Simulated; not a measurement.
How long does PBE-QIDH take for Ni3?

Ni3 has 3 atoms, and is taken here with a charge of −1 and with spin multiplicity 6, which need not be its ground state. A run at the PBE-QIDH/def2-TZVPD level (144 basis functions) finished in 63 s, on 4 threads of an Arm Neoverse V2, building on an earlier run. Every run below took under five minutes.

Neighbour distances: Ni–Ni 2.45 Å. Single points, run with an electronic-structure code. Settings: def2-TZVPD (144 functions); unrestricted; no search from other starts; started from an earlier run. Hardware for each run: 4 threads of an Arm Neoverse V2.

Method     Energy (hartree)  Wall time  Notes
LDA        −4517.09269       6.5 s
PBE-D4     −4524.34404       14 s
r²SCAN-D4  −4524.97841       31 s
LC-ωPBE    −4524.35321       19 s
PBE0-D4    −4524.27606       49 s
PBE-QIDH   −4523.70577       63 s       15 frozen orbitals

No ratio to PBE-D4 is drawn for the higher levels, because of a start from an earlier run. The highest filled level lies above zero in at least one run, where the extra charge is then held only by the finite basis. ⟨S²⟩ of the unrestricted determinant reaches 8.90, against 8.75 for a pure spin state.

The PBE-QIDH run was launched with:
    dft run in.yaml --threads 4 --pin off --events-out ev --progress --plain --max-ram 3916MiB

Each time is the wall time of a single run on a host shared with other jobs, which makes it rough. The program was a development build of December 2026, and later builds may differ in speed. Results belong to these settings; their convergence is not shown here.
